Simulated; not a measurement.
# InPF6: results and run times by method

InPF6 has 8 atoms, and is taken here with a charge of +1 and with spin multiplicity 2. A run at the B3LYP-D4/def2-TZVP level (273 basis functions) took 8.0 s, on 4 threads of an AMD EPYC 9R45 (Zen 5). Every run below took under a minute.

Neighbour distances: In–P 2.79 Å, In–F 1.93 to 1.94 Å, P–F 1.54 Å. Single points, run with an electronic-structure code. Settings: unrestricted; core potential. Each run used 4 threads of an AMD EPYC 9R45 (Zen 5).

| Method | Basis | Energy (hartree) | Wall time | Notes |
| --- | --- | --- | --- | --- |
| PBEsol-D3(BJ) | def2-TZVPP (278 functions) | −1127.36565 | 27 s |  |
| B3LYP-D4 | def2-TZVP (273 functions) | −1130.66752 | 8.0 s | no search from other starts; also forces |

No cost ratio is given, since the runs differ in settings.

The B3LYP-D4/def2-TZVP run was launched with `dft run in.yaml --threads 4 --pin off --events-out ev --progress --plain --max-ram 11315MiB`.

Times are wall-clock times, each measured once on a host shared with other jobs, which makes it rough. The program was a development build of December 2026, and later builds may differ in speed. Unless noted, its times include a search for a lower state from other starts. The results hold for the settings shown, and need not be converged.
